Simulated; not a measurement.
# The cost of calculations on In20C3As20NH9

The system is a slab of composition In20C3As20NH9. A run at the HSE06-D3(BJ) level (53 atoms, 2×2×1 k mesh) took 47 s, on one NVIDIA H100 GPU and 4 threads of an AMD EPYC 7R13 (Zen 3).

Cell: 53 atoms, edges of 8.567, 12.116 and 24.067 Å, angles of 90°. Single points, computed with an electronic-structure code. Settings: a 2×2×1 k mesh; no spin polarisation.

| Method | Basis | Gap (eV) | Largest force (eV/Å) | Wall time | Hardware | Notes |
| --- | --- | --- | --- | --- | --- | --- |
| PBE | PAW, 420 eV | 0.30 | 1.184 | 25 s | 8 threads, Intel Xeon Platinum 8488C (Sapphire Rapids) | also forces |
| PBEsol | PAW, 420 eV | 0.25 | 1.240 | 26 s | 8 threads, Intel Xeon Platinum 8488C (Sapphire Rapids) | also forces |
| r²SCAN | PAW, 500 eV | 0.54 | 1.277 | 66 s | 8 threads, Intel Xeon Platinum 8488C (Sapphire Rapids) | also forces |
| HSE06-D3(BJ) | PAW, 420 eV | 0.84 | – | 47 s | 1 × NVIDIA H100 + 4 threads, AMD EPYC 7R13 (Zen 3) |  |

No ratio to PBE is drawn for r²SCAN or HSE06-D3(BJ), since the runs differ in hardware or settings. The gap is 0.54 eV wider with HSE06-D3(BJ) than with PBE. The forces show that the atoms are well away from equilibrium.

The r²SCAN run was launched with `dft run input.yaml --threads 8 --pin off --max-ram 15360MiB --backend cpu --events-out ev --progress --plain --runs-dir out`.

Each time is the wall time of a single run on a host shared with other jobs, which makes it rough. Other jobs may have used the GPU too. The times of the program are those of a development build of December 2026. Gaps lie between the cell's highest filled and lowest empty level on the k mesh. Results belong to these settings; their convergence is not shown here.
